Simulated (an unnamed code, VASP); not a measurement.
# Timings for Li16Nb16AgO48: PBE, HSE06 and more

The system is a supercell of composition Li16Nb16AgO48. A run at the HSE06 level (81 atoms, 1×1×1 k mesh) needed 4.9 min in the unnamed code, on 8 threads of an AMD EPYC 7R43 (Zen 3), building on an earlier run.

Cell: 81 atoms, edges of 11.101 Å, angles of 55.7°, 10.76 Å³ per atom. Single points with forces, computed with the unnamed code. Settings: spin-polarised; total moment held. Hardware for each run: 8 threads of an AMD EPYC 7R43 (Zen 3).

| Method | Basis | k mesh | Gap (eV) | Largest force (eV/Å) | Net moment (μB) | Wall time | Notes |
| --- | --- | --- | --- | --- | --- | --- | --- |
| PBE | PAW (an earlier set), 420 eV | 2×2×2 shifted | none | 0.351 | 1.00 | 2.4 min | started from an earlier run; also populations, field gradients and analysis of states |
| r²SCAN | PAW (an earlier set), 500 eV | 1×1×1 | 0.38 | 0.206 | 1.00 | 44 s |  |
| HSE06 | PAW (an earlier set), 420 eV | 1×1×1 | 0.76 | 0.573 | 1.00 | 4.9 min | started from an earlier run; also populations, field gradients and analysis of states |

No ratio to PBE is drawn for r²SCAN or HSE06, since the runs differ in settings. At one k point in this cell, the results of HSE06 may be off.

The cell is the same as above. Single point with forces, stress and populations, computed with VASP 6.6.1. Settings: plane waves to 720 eV with PAW (Ag, Li_sv, Nb_sv, O); a 1×1×1 k mesh; spin-polarised; total moment held; r²SCAN. Result: pressure −1.9 GPa, largest force 0.163 eV/Å, net moment 1.00 μB.

The HSE06 run was launched with `dft run input.yaml --threads 8 --pin off --max-ram 18841MiB --backend cpu --events-out ev --progress --plain --runs-dir out`.

Each time is the wall time of a single run on a shared host, where other jobs can slow it. The unnamed code was a development build of December 2026, and later builds may differ in speed. With spin, its times can include a search for a lower state. Gaps lie between the cell's highest filled and lowest empty level on the k mesh. The 1×1×1 mesh is coarse, and a denser one would cost more. Results belong to these settings; their convergence is not shown here.
